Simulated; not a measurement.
How long does CCSD(T) take for MoS2?

MoS2 has 3 atoms, and is taken here as neutral and with spin multiplicity 1. A run at the CCSD(T)/def2-TZVPD level (132 basis functions) needed 6.5 s, on 4 threads of an Arm Neoverse V2, building on an earlier run. Every run below took under ten seconds.

Neighbour distances: Mo–S 2.07 Å. Single points, run with an electronic-structure code. Settings: no search from other starts; core potential; started from an earlier run. Each run used 4 threads of an Arm Neoverse V2.

Method      Basis                       Energy (hartree)  Correlation energy (hartree)  HOMO–LUMO gap (eV)  Wall time  Notes
PBE-D4      def2-TZVP (114 functions)   −864.33123        –                             0.13                0.90 s
revPBE-D4   def2-TZVP (114 functions)   −864.56063        –                             0.18                0.90 s
r²SCAN-D4   def2-TZVP (114 functions)   −864.60714        –                             0.58                2.1 s
HF          def2-TZVP (114 functions)   −862.57946        –                             8.14                1.1 s
BHLYP-D4    def2-TZVP (114 functions)   −864.48321        –                             4.23                2.6 s
LC-ωPBE     def2-TZVP (114 functions)   −864.35576        –                             7.04                2.5 s
r²SCAN0-D4  def2-TZVP (114 functions)   −864.52823        –                             2.55                2.9 s
MP2         def2-TZVP (114 functions)   −863.37704        −0.79757                      –                   0.80 s     10 frozen orbitals
RPA@PBE     def2-TZVP (114 functions)   −863.69116        −1.18002                      –                   2.7 s      10 frozen orbitals
CCSD(T)     def2-TZVPD (132 functions)  −863.41334        −0.83294                      –                   6.5 s      10 frozen orbitals

No ratio to PBE-D4/def2-TZVP is drawn for the higher levels, because of different settings or a start from an earlier run. The T1 diagnostic reaches 0.089, so coupled cluster is less dependable here than usual.

The CCSD(T)/def2-TZVPD run was launched with:
    dft run in.yaml --threads 4 --pin off --events-out ev --progress --plain --max-ram 3916MiB

Each time is the wall time of a single run on a shared host, where other jobs can slow it. The times of the program are those of a development build of December 2026. The results hold for the settings shown, and need not be converged.
